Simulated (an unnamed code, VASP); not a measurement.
# The cost of calculations on Cr2GeC

The system is a crystal of composition Cr2GeC. A run at the r²SCAN level (8 atoms, 10×10×3 k mesh) finished in 53 min in VASP, with 4 MPI ranks on an AMD EPYC 9R14 (Zen 4).

Cell: 8 atoms, space group P6_3/mmc, edges of 2.982, 2.982 and 12.217 Å, angles of 90°, 90° and 120°, 11.76 Å³ per atom. Single points with forces, stress and populations, run with VASP 6.6.1. Settings: a 10×10×3 k mesh; spin-polarised.

| Method | Basis | Gap (eV) | Pressure (GPa) | Largest force (eV/Å) | Net moment (μB) | Wall time | Hardware | Notes |
| --- | --- | --- | --- | --- | --- | --- | --- | --- |
| LDA | PAW (C, Cr_pv, Ge_d), 600 eV | none | −24.0 | 1.534 | 0.01 | 5.4 min | 1 MPI rank, Intel Xeon | also fields on a grid |
| PBEsol | PAW (C, Cr_pv, Ge_d), 600 eV | none | −18.0 | 1.306 | 2.63 | 11 min | 1 MPI rank, Intel Xeon Platinum 8481C (Sapphire Rapids) |  |
| r²SCAN | PAW (C, Cr_pv, Ge_d), 660 eV | none | −0.2 | 0.034 | 8.64 | 53 min | 4 MPI ranks, AMD EPYC 9R14 (Zen 4) |  |

No ratio to LDA is drawn for r²SCAN, since the runs differ in hardware and settings. The time of r²SCAN includes a first step with PBE, which took 2.8 min.

Starting cell: 8 atoms, space group P6_3/mmc, edges of 2.980, 2.980 and 12.219 Å, angles of 90°, 90° and 120°, 11.75 Å³ per atom. Relaxation of cell and atoms, computed with the unnamed code. Further output: populations. Settings: plane waves to 500 eV with PAW; a 14×14×4 k mesh; spin-polarised; started from an earlier run. r²SCAN result: relaxed volume 11.91 Å³/atom, no gap.

Each step of the r²SCAN (VASP) run was launched with `mpirun -np 4 vasp_std > vasp.out`.

Each time is the wall time of a single run on a shared host, where other jobs can slow it. The unnamed code was a development build of December 2026. Some runs may not have reached the lowest state. Results belong to these settings; their convergence is not shown here.
